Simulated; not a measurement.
# The cost of calculations on NaAlF4

The system is a periodic cell of composition NaAlF4. A relaxation of cell and atoms at the r²SCAN+rVV10 level (6 atoms, 8×8×6 k mesh) finished in 2.3 min, on 2 threads of an AMD EPYC 7R13 (Zen 3).

Starting cell: 6 atoms, edges of 5.265, 5.265 and 6.808 Å, angles of 130.5°, 130.5° and 31.9°, 12.26 Å³ per atom. Relaxation of cell and atoms, run with an electronic-structure code. Settings: plane waves to 500 eV with PAW; an 8×8×6 k mesh; no spin polarisation. r²SCAN+rVV10 took 2.3 min on 2 threads of an AMD EPYC 7R13 (Zen 3). Result: relaxed volume 11.14 Å³/atom, gap 7.93 eV.

Starting cell: 6 atoms, space group C2/m, edges of 5.525, 5.525 and 5.120 Å, angles of 117.5°, 117.5° and 30.7°, 11.69 Å³ per atom. Relaxation of cell and atoms, run with an electronic-structure code. Further output: fields on a grid. Settings: plane waves to 420 eV with PAW; an 8×8×6 k mesh; no spin polarisation. PBEsol took 2.5 min on 2 threads of an AMD EPYC 7R13 (Zen 3). Result: relaxed volume 12.26 Å³/atom, gap 6.61 eV.

The r²SCAN+rVV10 run was launched with `dft run input.yaml --threads 2 --pin off --max-ram 20275MiB --backend cpu --events-out ev --progress --plain --runs-dir out`.

Times are wall-clock times, each measured once on a shared host, where other jobs can slow it. The program was a development build of December 2026, and later builds may differ in speed. Gaps are read on the k mesh, which can miss the band edges. Results belong to these settings; their convergence is not shown here.
